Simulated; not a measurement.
# Timings for C25H8N16OOs: PBE, PBE-QIDH and more

C25H8N16OOs has 51 atoms, and is taken here with a charge of −1 and with spin multiplicity 2. A run at the PBE-QIDH/def2-SVP level (660 basis functions) needed 19 s, on one NVIDIA H100 GPU and 2 threads of an AMD EPYC 7R13 (Zen 3), building on an earlier run.

Neighbour distances include: Os–N 2.03 Å, Os–C 1.81 Å, C–O 1.16 Å, C–N 1.32 to 1.38 Å. Single points, run with an electronic-structure code. Settings: def2-SVP (660 functions); unrestricted; no search from other starts; density fitting; core potential. Each run used one NVIDIA H100 GPU and 2 threads of an AMD EPYC 7R13 (Zen 3).

| Method | Energy (hartree) | Wall time | Notes |
| --- | --- | --- | --- |
| LDA | −1982.25804 | 8.1 s | started from an earlier run |
| PBE-D4 | −1996.32267 | 9.1 s | started from an earlier run |
| r²SCAN-D4 | −1997.36028 | 14 s | started from an earlier run |
| B3LYP-D4 | −1998.43006 | 11 s | started from an earlier run |
| PBE0-D4 | −1996.23433 | 14 s |  |
| PBE-QIDH | −1995.11282 | 19 s | 42 frozen orbitals; started from an earlier run |

No ratio to PBE-D4 is drawn for the higher levels, because of different settings or a start from an earlier run. ⟨S²⟩ of the unrestricted determinant reaches 1.37, against 0.75 for a pure spin state.

The PBE-QIDH run was launched with `dft run in.yaml --threads 2 --pin off --events-out ev --progress --plain --max-ram 20480MiB --backend cuda --devices 0, --max-vram 18GiB`.

Times are wall-clock times, each measured once on a host shared with other jobs, which makes it rough. Other jobs may have used the GPU too. The program was a development build of December 2026, and later builds may differ in speed. The results hold for the settings shown, and need not be converged.
